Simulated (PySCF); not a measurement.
How long does PBE0 take for C6H13O?

C6H13O (SMILES C=C(C)C[O+](C)C) has 20 atoms, and is taken here with a charge of +1 and with spin multiplicity 1. An NMR calculation at the PBE0/pcSseg-1 level (184 basis functions) took 25 s in PySCF, on 1 thread of an Arm Neoverse V2. Every run below took under a minute.

Neighbour distances: C–O 1.44 to 1.48 Å, C–C 1.33 to 1.51 Å, C–H 1.08 to 1.09 Å. NMR calculations, run with PySCF 2.14.0 (with in-house routines). Settings: pcSseg-1 (184 functions); density fitting. Each run used 1 thread of an Arm Neoverse V2.

Method   Mean C shielding (ppm)  Mean H shielding (ppm)  HOMO–LUMO gap (eV)  Wall time  Notes
BP86     90.0                    27.46                   5.07                20 s       continuum solvent, chloroform
HCTH407  94.0                    27.46                   4.96                32 s
PBE0     95.2                    27.48                   7.10                25 s       also field gradients

No ratio to BP86 is drawn for PBE0, since the runs differ in settings.

Each time is the wall time of a single run on a host shared with other jobs, which makes it rough. Results belong to these settings; their convergence is not shown here.
